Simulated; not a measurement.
# HfNH at 12 levels of theory: results, times and hardware

HfNH has 3 atoms, and is taken here with a charge of +1 and with spin multiplicity 6, which need not be its ground state. A run at the CCSD(T)/def2-QZVPP level (168 basis functions) needed 45 s, on one NVIDIA H100 GPU and 2 threads of an AMD EPYC 7R13 (Zen 3). Every run below took under five minutes.

Neighbour distances: Hf–N 2.03 Å, N–H 1.02 Å. Single points, computed with an electronic-structure code. Settings: unrestricted; core potential.

| Method | Basis | Energy (hartree) | Correlation energy (hartree) | Wall time | Hardware | Notes |
| --- | --- | --- | --- | --- | --- | --- |
| PBE | def2-SVP (51 functions) | −102.72713 | – | 68 s | 1 thread, Arm Neoverse N1 |  |
| revPBE | def2-SVP (51 functions) | −102.81854 | – | 68 s | 1 thread, Arm Neoverse N1 |  |
| B97M-V | def2-SVP (51 functions) | −102.77193 | – | 2.8 min | 1 thread, Arm Neoverse N1 |  |
| r²SCAN | def2-SVP (51 functions) | −102.78070 | – | 2.3 min | 1 thread, Arm Neoverse N1 |  |
| HF | def2-SVP (51 functions) | −102.05971 | – | 4.2 s | 1 thread, Arm Neoverse N1 |  |
| B3LYP | def2-SVP (51 functions) | −102.79424 | – | 13 s | 1 thread, Arm Neoverse N1 |  |
| PBE0 | def2-SVP (51 functions) | −102.70956 | – | 14 s | 1 thread, Arm Neoverse N1 |  |
| ωB97M-V | def2-SVP (51 functions) | −102.67658 | – | 3.8 min | 1 thread, Arm Neoverse N1 |  |
| B2PLYP | def2-SVP (51 functions) | −102.55448 | – | 36 s | 1 thread, Arm Neoverse N1 | 5 frozen orbitals |
| RPA@PBE | def2-SVP (51 functions) | −102.30624 | −0.26267 | 3.0 min | 1 thread, Arm Neoverse N1 | 5 frozen orbitals |
| CCSD(T) | def2-SVP (51 functions) | −102.20373 | −0.14402 | 55 s | 1 thread, Arm Neoverse N1 | 5 frozen orbitals |
| CCSD(T) | def2-QZVPP (168 functions) | −102.33696 | −0.19548 | 45 s | 1 × NVIDIA H100 + 2 threads, AMD EPYC 7R13 (Zen 3) | 5 frozen orbitals |
| CCSDT(Q) | def2-SVP (51 functions) | −102.20428 | −0.14457 | 2.5 min | 1 thread, Arm Neoverse N1 | 5 frozen orbitals |

No ratio to PBE/def2-SVP is drawn for the higher levels, because of different hardware or settings or searches for a lower state. CCSDT(Q)/def2-SVP lies 0.55 millihartree below CCSD(T)/def2-SVP.

The CCSD(T)/def2-QZVPP run was launched with `dft run in.yaml --threads 2 --pin off --events-out ev --progress --plain --max-ram 24576MiB --backend cuda --devices 0, --max-vram 18GiB`.

Times are wall-clock times, each measured once on a shared host, where other jobs can slow it. Other jobs may have used the GPU too. The program was a development build of December 2026, and later builds may differ in speed. Unless noted, its times include a search for a lower state from other starts. Results belong to these settings; their convergence is not shown here.
